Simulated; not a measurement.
# NSO2F: results and run times by method

NSO2F has 5 atoms, and is taken here with a charge of +1 and with spin multiplicity 2. A run at the r²SCAN-D4/def2-SVP level (74 basis functions) finished in 3.3 s, on 1 thread of an Arm Neoverse V1. Every run below took under ten seconds.

Neighbour distances: S–F 1.58 Å, S–O 1.64 Å, N–S 2.16 Å, N–O 1.37 Å. Single points, run with an electronic-structure code. Settings: unrestricted. Each run used 1 thread of an Arm Neoverse V1.

| Method | Basis | Energy (hartree) | Wall time | Notes |
| --- | --- | --- | --- | --- |
| r²SCAN-D4 | def2-SVP (74 functions) | −702.10903 | 3.3 s | no search from other starts |
| HF | STO-3G (29 functions) | −692.19631 | 0.26 s |  |

No ratio is drawn from the two times, since the runs differ in settings.

The r²SCAN-D4/def2-SVP run was launched with `dft run input.yaml --threads 1 --pin off --max-ram 2610MiB --events-out events.jsonl --progress --plain --runs-dir runs`.

Each time is the wall time of a single run on a host shared with other jobs, which makes it rough. The program was a development build of December 2026, and later builds may differ in speed. Unless noted, its times include a search for a lower state from other starts. Results belong to these settings; their convergence is not shown here.
